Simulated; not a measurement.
# The cost of calculations on Cd4Se3S

The system is a crystal of composition Cd4Se3S. A relaxation of cell and atoms at the r²SCAN level (8 atoms, 8×8×8 k mesh) took 16 min, on 4 threads of an Arm Neoverse V1.

Starting cell: 8 atoms, space group Cm, edges of 4.305, 7.457 and 8.219 Å, angles of 117°, 105.2° and 90°, 28.09 Å³ per atom. Relaxations of cell and atoms, run with an electronic-structure code. Settings: an 8×8×8 k mesh; no spin polarisation. Each run used 4 threads of an Arm Neoverse V1.

| Method | Basis | Relaxed volume (Å³/atom) | Gap (eV) | Wall time |
| --- | --- | --- | --- | --- |
| PBEsol | PAW, 420 eV | 27.24 | 0.61 | 8.4 min |
| r²SCAN | PAW, 500 eV | 27.96 | 1.17 | 16 min |

No cost ratio is given, since the runs differ in settings.

The r²SCAN run was launched with `dft run input.yaml --threads 4 --pin off --max-ram 10240MiB --backend cpu --events-out ev --progress --plain --runs-dir out`.

Each time is the wall time of a single run on a host shared with other jobs, which makes it rough. The times of the program are those of a development build of December 2026. Gaps are read on the k mesh, which can miss the band edges. The results hold for the settings shown, and need not be converged.
